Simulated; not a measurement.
# The cost of calculations on CH2Na

CH2Na has 4 atoms, and is taken here as neutral and with spin multiplicity 2. A run at the CCSD(T)/def2-TZVPP level (91 basis functions) needed 8.0 s, on 2 threads of an Arm Neoverse N1. Every run below took under ten seconds.

Neighbour distances: Na–C 2.24 Å, C–H 1.10 Å. Single points, run with an electronic-structure code. Settings: def2-TZVPP (91 functions); unrestricted. Each one ran with 2 threads of an Arm Neoverse N1.

| Method | Energy (hartree) | Correlation energy (hartree) | Wall time | Notes |
| --- | --- | --- | --- | --- |
| PBE-D4 | −201.33995 | – | 3.0 s |  |
| r²SCAN-D4 | −201.45872 | – | 4.1 s |  |
| B3LYP-D4 | −201.53460 | – | 2.6 s |  |
| PBE0-D4 | −201.35967 | – | 2.1 s |  |
| ωB97M-V | −201.47092 | – | 8.5 s |  |
| CCSD(T) | −201.17027 | −0.36128 | 8.0 s | 2 frozen orbitals |

No ratio to PBE-D4 is drawn for the higher levels, because of different settings or searches for a lower state.

The CCSD(T) run was launched with `dft run in.yaml --threads 2 --pin off --events-out ev --progress --plain --max-ram 4352MiB`.

Each time is the wall time of a single run on a shared host, where other jobs can slow it. The times of the program are those of a development build of December 2026. Unless noted, its times include a search for a lower state from other starts. The results hold for the settings shown, and need not be converged.
